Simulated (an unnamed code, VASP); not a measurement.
# CBr: results and run times by method

The system is a crystal of composition CBr. A run at the HSE06 level (2 atoms, 4×4×4 k mesh) needed 79 s in VASP, with 1 MPI rank on an Intel Xeon 6975P-C (Granite Rapids).

Cell: 2 atoms, space group Fm-3m, edges of 3.758 Å, angles of 60°, 18.76 Å³ per atom. Single point, computed with VASP 6.6.1. Settings: plane waves to 520 eV with PAW (Br, C); a 4×4×4 k mesh; no spin polarisation. HSE06 took 79 s with 1 MPI rank on an Intel Xeon 6975P-C (Granite Rapids). Result: no gap, pressure −11.6 GPa.

The time of HSE06 includes a first step with PBE, which took 3.6 s.

Another cell: 2 atoms, space group Fm-3m, edges of 4.136 Å, angles of 60°, 25.02 Å³ per atom. Single point with forces, stress and fields on a grid, run with the unnamed code. Settings: plane waves to 420 eV with PAW; a 5×5×5 k mesh; no spin polarisation; PBE. Result: no gap, pressure −10.6 GPa.

Each step of the HSE06 run was launched with `mpirun -np 1 vasp_std > vasp.out`.

Each time is the wall time of a single run on a shared host, where other jobs can slow it. The 4×4×4 mesh is coarse, and a denser one would cost more. Results belong to these settings; their convergence is not shown here.
